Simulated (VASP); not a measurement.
# How long does r²SCAN take for Sn3As?

The system is a crystal of composition Sn3As. A run at the r²SCAN level (4 atoms, 12×12×6 k mesh) needed 16 min in VASP, with 1 MPI rank on an AMD EPYC (Zen 5).

Cell: 4 atoms, space group P-3m1, edges of 3.993, 3.993 and 7.915 Å, angles of 90°, 90° and 120°, 27.32 Å³ per atom. Single points with forces, stress and fields on a grid, run with VASP 6.6.1. Settings: a 12×12×6 k mesh; no spin polarisation. Each run used 1 MPI rank on an AMD EPYC (Zen 5).

| Method | Basis | Gap (eV) | Pressure (GPa) | Largest force (eV/Å) | Wall time |
| --- | --- | --- | --- | --- | --- |
| PBE | PAW (As, Sn_d), 500 eV | none | 0.0 | 0.005 | 3.3 min |
| r²SCAN | PAW (As, Sn_d), 550 eV | none | −1.5 | 0.024 | 16 min |

No cost ratio is given, since the runs differ in settings. The time of r²SCAN includes a first step with PBE, which took 3.2 min.

Each step of the r²SCAN run was launched with `mpirun -np 1 vasp_std > vasp.out`.

Each time is the wall time of a single run on a host shared with other jobs, which makes it rough. The results hold for the settings shown, and need not be converged.
